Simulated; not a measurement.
# CH5FOSn at 2 levels of theory: results, times and hardware

CH5FOSn has 9 atoms, and is taken here as neutral and with spin multiplicity 1. A run at the r²SCAN-D4/def2-SVP level (93 basis functions) took 6.7 s, on 1 thread of an AMD EPYC (Zen 3). Every run below took under ten seconds.

Neighbour distances include: C–F 1.37 Å, C–O 1.37 Å, Sn–H 1.81 to 1.83 Å, O–H 0.97 Å. No bond of normal length joins CH3FO and SnH2, which come within 2.57 Å. Single points, run with an electronic-structure code. Each run used 1 thread of an AMD EPYC (Zen 3).

| Method | Basis | Energy (hartree) | Wall time | Notes |
| --- | --- | --- | --- | --- |
| r²SCAN-D4 | def2-SVP (93 functions) | −430.24097 | 6.7 s | no search from other starts; core potential |
| HF | STO-3G (47 functions) | −6175.39387 | 2.3 s |  |

No cost ratio is given, since the runs differ in settings.

The r²SCAN-D4/def2-SVP run was launched with `dft run input.yaml --threads 1 --pin off --max-ram 2610MiB --events-out events.jsonl --progress --plain --runs-dir runs`.

Each time is the wall time of a single run on a host shared with other jobs, which makes it rough. The program was a development build of December 2026, and later builds may differ in speed. Unless noted, its times include a search for a lower state from other starts. Results belong to these settings; their convergence is not shown here.
